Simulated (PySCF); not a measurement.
Timings for ThN2H2: PBE, TPSSh and more

ThN2H2 has 5 atoms, and is taken here as neutral and with spin multiplicity 1. A run at the TPSSh level (125 basis functions) finished in 9.2 s in PySCF, on 2 threads of an Arm Neoverse V1, building on an earlier run.

Neighbour distances: Th–N 1.99 Å, N–H 1.03 Å. Single points with forces, run with PySCF 2.14.0. Settings: Th Stuttgart RSC 1997 with ECP60, N def2-SVP, H def2-SVP (125 functions); density fitting; started from an earlier run. Each run used 2 threads of an Arm Neoverse V1.

Method  Energy (hartree)  HOMO–LUMO gap (eV)  Dipole (D)  Wall time
BLYP    −518.20235        1.88                4.42        7.9 s
revPBE  −518.32386        2.09                4.43        7.5 s
TPSSh   −518.14751        2.98                4.79        9.2 s
ωB97X   −518.22117        7.82                5.47        9.1 s

No ratio to BLYP is drawn for TPSSh or ωB97X, because of a start from an earlier run.

Another geometry was used too. Neighbour distances: Th–N 2.00 Å, N–H 1.02 Å. Single points with forces, computed with PySCF 2.14.0. Settings: Th Stuttgart RSC 1997 with ECP60, N def2-SVP, H def2-SVP (125 functions); density fitting; started from an earlier run. Each one ran with 2 threads of an Arm Neoverse V1.

Method  Energy (hartree)  HOMO–LUMO gap (eV)  Dipole (D)  Wall time
PBE     −518.17517        2.07                4.38        11 s
TPSS    −518.16346        2.30                4.56        14 s
HF      −516.12157        8.23                6.29        4.2 s

No ratio to PBE is drawn for TPSS, because of a start from an earlier run.

The TPSSh run was launched with:
    OMP_NUM_THREADS=2 python run.py

Times are wall-clock times, each measured once on a host shared with other jobs, which makes it rough. Results belong to these settings; their convergence is not shown here.
